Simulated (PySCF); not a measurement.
# How long does PBE0 take for C4H11NOSi?

C4H11NOSi (SMILES C=CCN(C)[SiH2]O) has 18 atoms, and is taken here as neutral and with spin multiplicity 1. An NMR calculation at the PBE0/pcSseg-1 level (181 basis functions) finished in 23 s in PySCF, on 1 thread of an Intel Xeon Platinum 8488C (Sapphire Rapids). Every run below took under a minute.

Neighbour distances include: Si–O 1.62 Å, Si–N 1.72 Å, C–N 1.44 to 1.45 Å, C–C 1.32 to 1.50 Å. NMR calculations, run with PySCF 2.14.0 (with in-house routines). Settings: density fitting. Each run used 1 thread of an Intel Xeon Platinum 8488C (Sapphire Rapids).

| Method | Basis | Mean C shielding (ppm) | Mean H shielding (ppm) | HOMO–LUMO gap (eV) | Wall time | Notes |
| --- | --- | --- | --- | --- | --- | --- |
| KT2 | pcSseg-0 (89 functions) | 104.9 | 29.23 | 4.45 | 12 s |  |
| PBE0 | pcSseg-1 (181 functions) | 96.1 | 27.84 | 6.73 | 23 s |  |
| X3LYP | pcSseg-1 (181 functions) | 90.8 | 27.98 | 6.44 | 25 s | also field gradients |

No ratio to KT2/pcSseg-0 is drawn for PBE0/pcSseg-1 or X3LYP/pcSseg-1, since the runs differ in settings.

Times are wall-clock times, each measured once on a shared host, where other jobs can slow it. The results hold for the settings shown, and need not be converged.
